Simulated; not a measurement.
# CH3BSe: results and run times by method

CH3BSe has 6 atoms, and is taken here as neutral and with spin multiplicity 1. A run at the CCSD(T)/def2-TZVPP level (152 basis functions) needed 29 s, on 2 threads of an Arm Neoverse V2. Every run below took under a minute.

Neighbour distances include: C–Se 1.77 Å, B–Se 2.36 Å, B–C 1.52 Å, C–H 1.08 Å. Single points, computed with an electronic-structure code. Settings: def2-TZVPP (152 functions). Each run used 2 threads of an Arm Neoverse V2.
- PBE-D4: 1.4 s; energy −2465.82812 hartree
- r²SCAN-D4: 3.0 s; energy −2466.22668 hartree
- B3LYP-D4: 1.9 s; energy −2466.33048 hartree
- PBE0-D4: 1.8 s; energy −2465.91030 hartree, HOMO–LUMO gap 4.21 eV
- ωB97M-V: 7.0 s; energy −2466.10597 hartree
- CCSD(T) (11 frozen orbitals): 29 s; energy −2464.68762 hartree, correlation energy −0.58549 hartree

On like hardware and at like settings, r²SCAN-D4 took about 2.1 times as long as PBE-D4, ωB97M-V about 5.0 times and CCSD(T) about 21 times.

The CCSD(T) run was launched with `dft run in.yaml --threads 2 --pin off --events-out ev --progress --plain --max-ram 4352MiB`.

Times are wall-clock times, each measured once on a host shared with other jobs, which makes it rough. The program was a development build of December 2026, and later builds may differ in speed. Unless noted, its times include a search for a lower state from other starts. The results hold for the settings shown, and need not be converged.
